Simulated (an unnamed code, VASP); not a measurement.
# KSnCl3: results and run times by method

The system is a crystal of composition KSnCl3. A relaxation of cell and atoms at the r²SCAN+rVV10 level (10 atoms, 4×4×4 k mesh) finished in 3.0 min in the unnamed code, on 2 threads of an AMD EPYC 7R13 (Zen 3).

Starting cell: 10 atoms, space group R-3, edges of 7.812 Å, angles of 59.3°, 33.20 Å³ per atom. Relaxation of cell and atoms, run with the unnamed code. Further output: fields on a grid. Settings: plane waves to 500 eV with PAW; a 4×4×4 k mesh; no spin polarisation. r²SCAN+rVV10 took 3.0 min on 2 threads of an AMD EPYC 7R13 (Zen 3). Result: relaxed volume 32.26 Å³/atom, gap 3.81 eV.

The cell is the same as at the start above. Single point with forces and stress, computed with VASP 6.6.1. Settings: plane waves to 500 eV with PAW (Cl, K_sv, Sn_d); a 4×4×4 k mesh; no spin polarisation; PBEsol. Result: gap 3.31 eV, pressure 0.0 GPa, largest force 0.018 eV/Å.

The r²SCAN+rVV10 run was launched with `dft run input.yaml --threads 2 --pin off --max-ram 18432MiB --backend cpu --events-out ev --progress --plain --runs-dir out`.

Each time is the wall time of a single run on a shared host, where other jobs can slow it. The times of the unnamed code are those of a development build of December 2026. Gaps are read on the k mesh, which can miss the band edges. Results belong to these settings; their convergence is not shown here.
